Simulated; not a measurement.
# Timings for C3H7BrSi2: r²SCAN, CCSD(T) and more

C3H7BrSi2 (SMILES Br[SiH]1C=C[SiH2]C1) has 13 atoms, and is taken here as neutral and with spin multiplicity 1. A run at the CCSD(T)/def2-SVP level (145 basis functions) finished in 27 s, on 4 threads of an Arm Neoverse V1.

Neighbour distances include: Si–Br 2.26 Å, Si–C 1.88 to 1.90 Å, C–C 1.35 Å, Si–H 1.49 Å. Single points, computed with an electronic-structure code. Hardware for each run: 4 threads of an Arm Neoverse V1.
- PBE0 (def2-SVPD, 205 functions; also forces): 6.6 s; energy −3270.47032 hartree, HOMO–LUMO gap 6.82 eV, dipole 1.92 D
- MP2 (def2-TZVPP, 323 functions; 22 frozen orbitals): 11 s; energy −3269.08480 hartree, correlation energy −0.99870 hartree
- CCSD(T) (def2-SVP, 145 functions; 22 frozen orbitals): 27 s; energy −3268.33863 hartree, correlation energy −0.90484 hartree

No ratio to PBE0/def2-SVPD is drawn for MP2/def2-TZVPP or CCSD(T)/def2-SVP, since the runs differ in settings.

Another geometry was used too. Neighbour distances include: Si–Br 2.24 Å, Si–C 1.88 to 1.91 Å, C–C 1.33 Å, Si–H 1.46 to 1.47 Å. Single point, computed with an electronic-structure code. Settings: def2-SVP (145 functions); no search from other starts. r²SCAN-D4 took 2.4 s on 4 threads of an Arm Neoverse V1. Result: energy −3271.01035 hartree.

The CCSD(T)/def2-SVP run was launched with `dft run input.yaml --threads 4 --pin off --max-ram 7830MiB --events-out events.jsonl --progress --plain --runs-dir runs`.

Each time is the wall time of a single run on a host shared with other jobs, which makes it rough. The program was a development build of December 2026, and later builds may differ in speed. Unless noted, its times include a search for a lower state from other starts. Results belong to these settings; their convergence is not shown here.
